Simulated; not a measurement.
Timings for CBFN: HF and r²SCAN

CBFN (SMILES [B+]=[N+]=[C-]F) has 4 atoms, and is taken here with a charge of +1 and with spin multiplicity 1. A run at the r²SCAN-D4/def2-SVP level (56 basis functions) took 2.5 s, on 1 thread of an Intel Xeon at 2.5 GHz (Skylake/Cascade Lake). Every run below took under ten seconds.

Neighbour distances: C–F 1.21 Å, C–N 1.17 Å, B–N 1.36 Å. Single points, computed with an electronic-structure code. Hardware for each run: 1 thread of an Intel Xeon at 2.5 GHz (Skylake/Cascade Lake).

Method     Basis                    Energy (hartree)  Wall time  Notes
r²SCAN-D4  def2-SVP (56 functions)  −216.75497        2.5 s      no search from other starts
HF         STO-3G (20 functions)    −213.11262        0.43 s

No cost ratio is given, since the runs differ in settings.

The r²SCAN-D4/def2-SVP run was launched with:
    dft run input.yaml --threads 1 --pin off --max-ram 2610MiB --events-out events.jsonl --progress --plain --runs-dir runs

Each time is the wall time of a single run on a shared host, where other jobs can slow it. The times of the program are those of a development build of December 2026. Unless noted, its times include a search for a lower state from other starts. The results hold for the settings shown, and need not be converged.
